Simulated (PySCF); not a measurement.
# C2H7OS at 2 levels of theory: results, times and hardware

C2H7OS (SMILES C[S+](C)O) has 11 atoms, and is taken here with a charge of +1 and with spin multiplicity 1. An NMR calculation at the PBE0/pcSseg-1 level (110 basis functions) took 4.2 s in PySCF, on 1 thread of an Arm Neoverse V2. Every run below took under ten seconds.

Neighbour distances: S–O 1.62 Å, C–S 1.78 Å, O–H 0.97 Å, C–H 1.10 Å. NMR calculation, computed with PySCF 2.14.0 (with in-house routines). Settings: pcSseg-1 (110 functions); density fitting. PBE0 took 4.2 s on 1 thread of an Arm Neoverse V2. Result: mean C shielding 146.3 ppm, mean H shielding 27.76 ppm, HOMO–LUMO gap 8.50 eV.

The geometry is the same as above. Single point, computed with PySCF 2.14.0 (with in-house routines). Settings: def2-TZVP (172 functions); density fitting. ωB97X-D3(BJ) took 5.0 s on 1 thread of an Arm Neoverse V2. Result: energy −553.71112 hartree, HOMO–LUMO gap 13.06 eV.

Each time is the wall time of a single run on a shared host, where other jobs can slow it. The results hold for the settings shown, and need not be converged.
